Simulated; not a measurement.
# How long does r²SCAN take for Li2MgBr4?

The system is a crystal of composition Li2MgBr4. A relaxation of cell and atoms at the r²SCAN+rVV10 level (7 atoms, 6×6×6 k mesh) took 97 s, on 2 threads of an AMD EPYC 7R13 (Zen 3).

Starting cell: 7 atoms, space group R-3m, edges of 13.808 Å, angles of 16.9°, 27.78 Å³ per atom. Relaxation of cell and atoms, computed with an electronic-structure code. Settings: plane waves to 500 eV with PAW; a 6×6×6 k mesh; no spin polarisation. r²SCAN+rVV10 took 97 s on 2 threads of an AMD EPYC 7R13 (Zen 3). Result: relaxed volume 26.59 Å³/atom, gap 4.12 eV.

Starting cell: 7 atoms, space group R-3m, edges of 12.763 Å, angles of 17.5°, 23.44 Å³ per atom. Relaxation of cell and atoms, computed with an electronic-structure code. Settings: plane waves to 420 eV with PAW; a 6×6×6 k mesh; no spin polarisation. PBEsol took 26 s on 2 threads of an AMD EPYC 7R13 (Zen 3). Result: relaxed volume 27.78 Å³/atom, gap 3.56 eV.

The r²SCAN+rVV10 run was launched with `dft run input.yaml --threads 2 --pin off --max-ram 18432MiB --backend cpu --events-out ev --progress --plain --runs-dir out`.

Each time is the wall time of a single run on a shared host, where other jobs can slow it. The program was a development build of December 2026, and later builds may differ in speed. Gaps are read on the k mesh, which can miss the band edges. The results hold for the settings shown, and need not be converged.
